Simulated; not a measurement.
# Timings for C4H6O2Se: r²SCAN, CCSD(T) and more

C4H6O2Se (SMILES C=CC([SeH])C(=O)O) has 13 atoms, and is taken here as neutral and with spin multiplicity 1. A run at the CCSD(T)/def2-SVP level (146 basis functions) took 33 s, on 4 threads of an Arm Neoverse V2. Every run below took under a minute.

Neighbour distances include: C–Se 1.97 Å, C–O 1.20 to 1.33 Å, C–C 1.33 to 1.52 Å, Se–H 1.47 Å. Single points, computed with an electronic-structure code. Each one ran with 4 threads of an Arm Neoverse V2.

| Method | Basis | Energy (hartree) | Correlation energy (hartree) | Wall time | Notes |
| --- | --- | --- | --- | --- | --- |
| MP2 | def2-TZVPP (318 functions) | −2706.03271 | −1.38559 | 7.5 s | 15 frozen orbitals |
| CCSD(T) | def2-SVP (146 functions) | −2705.20733 | −1.21389 | 33 s | 15 frozen orbitals |

No cost ratio is given, since the runs differ in settings.

Another geometry was used too. Neighbour distances include: C–Se 2.00 Å, C–O 1.20 to 1.34 Å, C–C 1.32 to 1.51 Å, Se–H 1.45 Å. Single point, computed with an electronic-structure code. Settings: def2-SVP (146 functions); no search from other starts. r²SCAN-D4 took 1.5 s on 4 threads of an Arm Neoverse V2. Result: energy −2707.32944 hartree.

The CCSD(T)/def2-SVP run was launched with `dft run input.yaml --threads 4 --pin off --max-ram 7830MiB --events-out events.jsonl --progress --plain --runs-dir runs`.

Each time is the wall time of a single run on a shared host, where other jobs can slow it. The program was a development build of December 2026, and later builds may differ in speed. Unless noted, its times include a search for a lower state from other starts. The results hold for the settings shown, and need not be converged.
